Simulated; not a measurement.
How long does CCSD(T) take for C2H4Si2?

C2H4Si2 has 8 atoms, and is taken here as neutral and with spin multiplicity 1. A run at the CCSD(T)/def2-TZVPP level (202 basis functions) finished in 60 s, on 2 threads of an Arm Neoverse V2.

Neighbour distances include: Si–Si 2.26 Å, Si–C 1.86 to 2.09 Å, C–C 1.37 Å, Si–H 1.48 to 1.49 Å. Single points, run with an electronic-structure code. Settings: def2-TZVPP (202 functions). Hardware for each run: 2 threads of an Arm Neoverse V2.

Method     Energy (hartree)  Correlation energy (hartree)  HOMO–LUMO gap (eV)  Wall time  Notes
PBE-D4     −657.10163        –                             –                   2.6 s
r²SCAN-D4  −657.39449        –                             –                   6.5 s
B3LYP-D4   −657.54442        –                             –                   3.5 s
PBE0-D4    −657.15654        –                             3.96                3.7 s
ωB97M-V    −657.41301        –                             –                   13 s
CCSD(T)    −656.42083        −0.61481                      –                   60 s       12 frozen orbitals

With matching settings and hardware, r²SCAN-D4 took about 2.5 times as long as PBE-D4, ωB97M-V about 4.8 times and CCSD(T) about 23 times.

The CCSD(T) run was launched with:
    dft run in.yaml --threads 2 --pin off --events-out ev --progress --plain --max-ram 4352MiB

Each time is the wall time of a single run on a shared host, where other jobs can slow it. The times of the program are those of a development build of December 2026. Unless noted, its times include a search for a lower state from other starts. The results hold for the settings shown, and need not be converged.
